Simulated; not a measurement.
# The cost of calculations on CH6GeSSi

CH6GeSSi (SMILES S[SiH]1[CH2][GeH2]1) has 10 atoms, and is taken here as neutral and with spin multiplicity 1. A run at the CCSD(T)/def2-TZVPP level (247 basis functions) took 92 s, on 4 threads of an Intel Xeon Platinum 8488C (Sapphire Rapids). Every run below took under five minutes.

Neighbour distances include: Ge–Si 2.30 Å, Ge–C 2.01 Å, Si–S 2.13 Å, Si–C 1.87 Å. Single points, run with an electronic-structure code. Hardware for each run: 4 threads of an Intel Xeon Platinum 8488C (Sapphire Rapids).

| Method | Basis | Energy (hartree) | Correlation energy (hartree) | HOMO–LUMO gap (eV) | Dipole (D) | Wall time | Notes |
| --- | --- | --- | --- | --- | --- | --- | --- |
| PBE-D4 | def2-TZVPP (247 functions) | −2805.74724 | – | 4.11 | 0.59 | 2.2 s | also forces |
| r²SCAN-D4 | def2-TZVPP (247 functions) | −2806.34999 | – | 4.55 | 0.62 | 3.4 s | also forces |
| B3LYP-D4 | def2-TZVPP (247 functions) | −2806.53455 | – | 5.53 | 0.67 | 4.8 s | also forces |
| PBE0-D4 | def2-TZVPP (247 functions) | −2805.86983 | – | 5.93 | – | 3.4 s |  |
| ωB97X-V | def2-TZVPP (247 functions) | −2806.12453 | – | 10.11 | – | 7.0 s |  |
| B2PLYP | def2-TZVPP (247 functions) | −2805.77221 | – | – | – | 5.5 s | 20 frozen orbitals |
| MP2 | def2-QZVPP (466 functions) | −2804.30727 | −1.03019 | – | – | 19 s | 20 frozen orbitals |
| CCSD(T) | def2-TZVPP (247 functions) | −2804.02416 | −0.81071 | – | – | 92 s | 20 frozen orbitals |

At the same numerical settings on the same kind of machine, r²SCAN-D4/def2-TZVPP took about 1.6 times as long as PBE-D4/def2-TZVPP, and B3LYP-D4/def2-TZVPP about 2.2 times. No ratio to PBE-D4/def2-TZVPP is drawn for the other higher levels, since the runs differ in settings.

The CCSD(T)/def2-TZVPP run was launched with `dft run in.yaml --threads 4 --pin off --events-out ev --progress --plain --max-ram 10444MiB`.

Each time is the wall time of a single run on a shared host, where other jobs can slow it. The times of the program are those of a development build of December 2026. Unless noted, its times include a search for a lower state from other starts. Results belong to these settings; their convergence is not shown here.
